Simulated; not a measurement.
# Timings for W17InS36: PBE, HSE06 and more

The system is a supercell of composition W17InS36. A run at the HSE06 level (54 atoms, 1×1×1 shifted k mesh) needed 1.7 min, on one NVIDIA H100 GPU and 2 threads of an AMD EPYC 7R13 (Zen 3), building on an earlier run. Every run below took under five minutes.

Cell: 54 atoms, edges of 9.381, 9.381 and 12.165 Å, angles of 90°, 90° and 120°, 17.17 Å³ per atom. Single points with forces, run with an electronic-structure code. Settings: a 1×1×1 shifted k mesh; spin-polarised; total moment held. Each one ran with one NVIDIA H100 GPU and 2 threads of an AMD EPYC 7R13 (Zen 3).
- PBE (plane waves to 550 eV with PAW (an earlier set)): 3.2 s; gap 0.21 eV, largest force 0.017 eV/Å, net moment 1.00 μB
- r²SCAN (plane waves to 500 eV with PAW (an earlier set)): 14 s; gap 0.37 eV, largest force 0.338 eV/Å, net moment 1.00 μB
- HSE06 (plane waves to 420 eV with PAW (an earlier set); started from an earlier run; also populations, field gradients and analysis of states): 1.7 min; largest force 0.568 eV/Å

No ratio to PBE is drawn for r²SCAN or HSE06, since the runs differ in settings. At one k point in this cell, the results of HSE06 may be off.

Each time is the wall time of a single run on a shared host, where other jobs can slow it. Other jobs may have used the GPU too. The times of the program are those of a development build of December 2026. With spin, its times can include a search for a lower state. Gaps lie between the cell's highest filled and lowest empty level on the k mesh. The 1×1×1 mesh is coarse, and a denser one would cost more. Some runs may not have reached the lowest state. The results hold for the settings shown, and need not be converged.
